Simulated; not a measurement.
# C4H16O8SiTi at 10 levels of theory: results, times and hardware

C4H16O8SiTi has 30 atoms, and is taken here as neutral and with spin multiplicity 1. A run at the CCSD(T)/def2-SVP level (275 basis functions) took 15 s, on one NVIDIA H100 GPU and 4 threads of an AMD EPYC 7R13 (Zen 3). Every run below took under a minute.

Neighbour distances include: Ti–O 1.78 to 1.82 Å, Si–O 1.62 to 1.67 Å, C–O 1.41 to 1.42 Å, O–H 0.96 to 0.98 Å. No bond of normal length joins C4H12O4Si and TiH4O4, which come within 1.81 Å. Single points, run with an electronic-structure code. Hardware for each run: one NVIDIA H100 GPU and 4 threads of an AMD EPYC 7R13 (Zen 3).

| Method | Basis | Energy (hartree) | Dipole (D) | Wall time | Notes |
| --- | --- | --- | --- | --- | --- |
| LDA | def2-TZVPP | −1894.59765 | 3.39 | 3.0 s | also forces |
| PBE-D4 | def2-TZVPP | −1902.36672 | 3.27 | 3.3 s | also forces |
| B97M-V | def2-TZVPP | −1903.09000 | 3.21 | 6.0 s | also forces |
| r²SCAN-D4 | def2-TZVPP | −1903.13484 | 3.32 | 4.0 s | also forces |
| B3LYP-D4 | def2-TZVPP | −1903.65530 | 3.37 | 4.1 s | also forces |
| PBE0-D4 | def2-TZVPP | −1902.41048 | 3.34 | 4.0 s | also forces |
| ωB97M-V | def2-TZVPP | −1903.21097 | 3.34 | 6.5 s | also forces |
| PBE-QIDH | def2-TZVPP | −1902.09136 | – | 5.6 s |  |
| MP2 | def2-TZVPP | −1900.93766 | – | 3.2 s |  |
| CCSD(T) | def2-SVP (275 functions) | −1899.23362 | – | 15 s |  |

No ratio to PBE-D4/def2-TZVPP is drawn for the higher levels, because of different settings or a GPU on a shared host.

Each time is the wall time of a single run on a host shared with other jobs, which makes it rough. Other jobs may have used the GPU too. The times of the program are those of a development build of December 2026. Unless noted, its times include a search for a lower state from other starts. The results hold for the settings shown, and need not be converged.
